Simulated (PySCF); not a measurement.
What ωB97X-D and PBE0 cost for C5H6Cl2

C5H6Cl2 (SMILES C=CC(=C)C(Cl)Cl) has 13 atoms, and is taken here as neutral and with spin multiplicity 1. An NMR calculation at the PBE0/pcSseg-1 level (163 basis functions) needed 23 s in PySCF, on 1 thread of an Intel Xeon Platinum 8259CL (Cascade Lake).

Neighbour distances: C–Cl 1.77 to 1.80 Å, C–C 1.33 to 1.50 Å, C–H 1.07 to 1.09 Å. NMR calculation, computed with PySCF 2.14.0 (with in-house routines). Settings: pcSseg-1 (163 functions); density fitting. PBE0 took 23 s on 1 thread of an Intel Xeon Platinum 8259CL (Cascade Lake). Result: mean C shielding 59.0 ppm, mean H shielding 25.53 ppm, HOMO–LUMO gap 5.71 eV.

Another geometry was used too. Neighbour distances: C–Cl 1.79 Å, C–C 1.34 to 1.50 Å, C–H 1.09 to 1.10 Å. TDDFT calculation with polarisability, run with PySCF 2.14.0 (with in-house routines). Settings: def2-SVPD (202 functions); density fitting; continuum solvent, benzene. ωB97X-D (6 singlets) took 86 s on 1 thread of an Intel Xeon at 2.5 GHz. Result: lowest singlet excitation 5.48 eV, HOMO–LUMO gap 9.30 eV.

Each time is the wall time of a single run on a shared host, where other jobs can slow it. Results belong to these settings; their convergence is not shown here.
